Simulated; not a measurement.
# The cost of calculations on GdRh2Ga

The system is a periodic cell of composition GdRh2Ga. A relaxation of cell and atoms at the r²SCAN level (4 atoms, 14×14×14 k mesh) took 16 min, on 1 thread of an Arm Neoverse V1.

Starting cell: 4 atoms, edges of 4.564 Å, angles of 119.9°, 119.9° and 90.1°, 16.81 Å³ per atom. Relaxations of cell and atoms, computed with an electronic-structure code. Further output: populations. Settings: a 14×14×14 k mesh; spin-polarised.
- PBE (plane waves to 420 eV with PAW): 9.0 min on 1 thread of an Arm Neoverse V2; relaxed volume 17.16 Å³/atom, no gap, net moment 7.08 μB
- r²SCAN (plane waves to 500 eV with PAW): 16 min on 1 thread of an Arm Neoverse V1; relaxed volume 16.77 Å³/atom, no gap, net moment 7.10 μB

No ratio is drawn from the two times, since the runs differ in hardware and settings.

The r²SCAN run was launched with `dft run input.yaml --threads 1 --pin off --max-ram 2560MiB --backend cpu --events-out ev --progress --plain --runs-dir out`.

Each time is the wall time of a single run on a host shared with other jobs, which makes it rough. The times of the program are those of a development build of December 2026. With spin, its times can include a search for a lower state. Some runs may not have reached the lowest state. The results hold for the settings shown, and need not be converged.
